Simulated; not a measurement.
# What PBE and PBE0 cost for C22H20Hf

C22H20Hf has 43 atoms, and is taken here with a charge of −1 and with spin multiplicity 2. A run at the PBE0-D4/def2-TZVP level (842 basis functions) finished in 12 s, on one NVIDIA H100 GPU and 2 threads of an AMD EPYC 7R13 (Zen 3).

Neighbour distances: Hf–C 2.28 to 2.57 Å, C–C 1.40 to 1.43 Å, C–H 1.09 to 1.10 Å. Single points, computed with an electronic-structure code. Settings: def2-TZVP (842 functions); unrestricted; no search from other starts; density fitting; core potential. Hardware for each run: one NVIDIA H100 GPU and 2 threads of an AMD EPYC 7R13 (Zen 3).
- LDA (started from an earlier run): 7.0 s; energy −890.84032 hartree
- PBE-D4 (started from an earlier run): 9.0 s; energy −897.72805 hartree
- PBE0-D4: 12 s; energy −897.77713 hartree

No ratio to PBE-D4 is drawn for PBE0-D4, since the runs differ in settings. The highest filled level lies above zero in at least one run, where the extra charge is then held only by the finite basis.

The PBE0-D4 run was launched with `dft run in.yaml --threads 2 --pin off --events-out ev --progress --plain --max-ram 32768MiB --backend cuda --devices 0, --max-vram 18GiB`.

Times are wall-clock times, each measured once on a host shared with other jobs, which makes it rough. Other jobs may have used the GPU too. The times of the program are those of a development build of December 2026. The results hold for the settings shown, and need not be converged.
